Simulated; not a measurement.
# The cost of calculations on C3H9AlSi

C3H9AlSi (SMILES C[CH]1[AlH][SiH]1C) has 14 atoms, and is taken here as neutral and with spin multiplicity 1. A run at the CCSD(T)/def2-TZVPP level (303 basis functions) needed 14 min, on 4 threads of an Arm Neoverse V1.

Neighbour distances include: Al–Si 2.33 Å, Si–C 1.88 to 1.91 Å, Al–C 1.96 Å, C–C 1.51 Å. Single points, run with an electronic-structure code. Each one ran with 4 threads of an Arm Neoverse V1.

| Method | Basis | Energy (hartree) | Correlation energy (hartree) | HOMO–LUMO gap (eV) | Dipole (D) | Wall time | Notes |
| --- | --- | --- | --- | --- | --- | --- | --- |
| PBE-D4 | def2-TZVPP (303 functions) | −651.21941 | – | 2.51 | 0.70 | 3.9 s | also forces |
| r²SCAN-D4 | def2-TZVPP (303 functions) | −651.54081 | – | 2.93 | 0.69 | 7.5 s | also forces |
| PBE0-D4 | def2-TZVPP (303 functions) | −651.29223 | – | 4.22 | – | 4.9 s |  |
| ωB97M-V | def2-TZVPP (303 functions) | −651.55157 | – | 7.80 | 0.65 | 20 s | also forces |
| ωB97X-V | def2-TZVPP (303 functions) | −651.54696 | – | 8.26 | – | 13 s |  |
| B2PLYP | def2-TZVPP (303 functions) | −651.30817 | – | – | – | 8.5 s | 13 frozen orbitals |
| MP2 | def2-QZVPP (581 functions) | −650.48928 | −0.77282 | – | – | 37 s | 13 frozen orbitals |
| CCSD(T) | def2-TZVPP (303 functions) | −650.51366 | −0.81826 | – | – | 14 min | 13 frozen orbitals |

At the same numerical settings on the same kind of machine, r²SCAN-D4/def2-TZVPP took about 1.9 times as long as PBE-D4/def2-TZVPP, and ωB97M-V/def2-TZVPP about 5.1 times. No ratio to PBE-D4/def2-TZVPP is drawn for the other higher levels, since the runs differ in settings.

The CCSD(T)/def2-TZVPP run was launched with `dft run in.yaml --threads 4 --pin off --events-out ev --progress --plain --max-ram 10444MiB`.

Times are wall-clock times, each measured once on a shared host, where other jobs can slow it. The program was a development build of December 2026, and later builds may differ in speed. Unless noted, its times include a search for a lower state from other starts. The results hold for the settings shown, and need not be converged.
